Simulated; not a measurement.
# How long does RPA@PBE take for Si17H22O?

Si17H22O has 40 atoms, and is taken here as neutral and with spin multiplicity 1. A run at the RPA@PBE/def2-SVP level (430 basis functions) took 25 s, on one NVIDIA H100 GPU and 2 threads of an AMD EPYC 7R13 (Zen 3), building on an earlier run.

Neighbour distances: Si–Si 2.35 to 2.36 Å, Si–O 1.55 Å, Si–H 1.50 Å. Single points, computed with an electronic-structure code. Settings: no search from other starts; started from an earlier run. Hardware for each run: one NVIDIA H100 GPU and 2 threads of an AMD EPYC 7R13 (Zen 3).

| Method | Basis | Energy (hartree) | Correlation energy (hartree) | HOMO–LUMO gap (eV) | Wall time | Notes |
| --- | --- | --- | --- | --- | --- | --- |
| LDA | def2-TZVP (792 functions) | −4989.93378 | – | 2.37 | 24 s | density fitting |
| BLYP-D4 | def2-TZVP (792 functions) | −5010.24809 | – | 2.47 | 20 s | density fitting |
| r²SCAN-D4 | def2-TZVP (792 functions) | −5009.77088 | – | 2.71 | 16 s | density fitting |
| PBE0-D4 | def2-TZVP (792 functions) | −5008.16723 | – | 4.23 | 13 s | density fitting |
| MP2 | def2-SVP (430 functions) | −4999.85057 | −1.83222 | – | 20 s | 86 frozen orbitals |
| RPA@PBE | def2-SVP (430 functions) | −5001.16383 | −3.36037 | – | 25 s | 86 frozen orbitals |

No ratio to LDA/def2-TZVP is drawn for the higher levels, because of different settings or a start from an earlier run. A busy host probably lengthened these runs.

Another geometry was used too. Neighbour distances: Si–Si 2.23 to 2.47 Å, Si–O 1.61 Å, Si–H 1.39 to 1.57 Å. The geometry need not be a minimum. Single point with forces, run with an electronic-structure code. Settings: 6-31G* (364 functions). B2PLYP (86 frozen orbitals) took 59 s on one NVIDIA H100 GPU and 2 threads of an AMD EPYC 7R13 (Zen 3). Result: energy −5007.35219 hartree.

The RPA@PBE/def2-SVP run was launched with `dft run in.yaml --threads 2 --pin off --events-out ev --progress --plain --max-ram 32768MiB --backend cuda --devices 0, --max-vram 18GiB`.

Each time is the wall time of a single run on a host shared with other jobs, which makes it rough. Other jobs may have used the GPU too. The program was a development build of December 2026, and later builds may differ in speed. Unless noted, its times include a search for a lower state from other starts. Results belong to these settings; their convergence is not shown here.
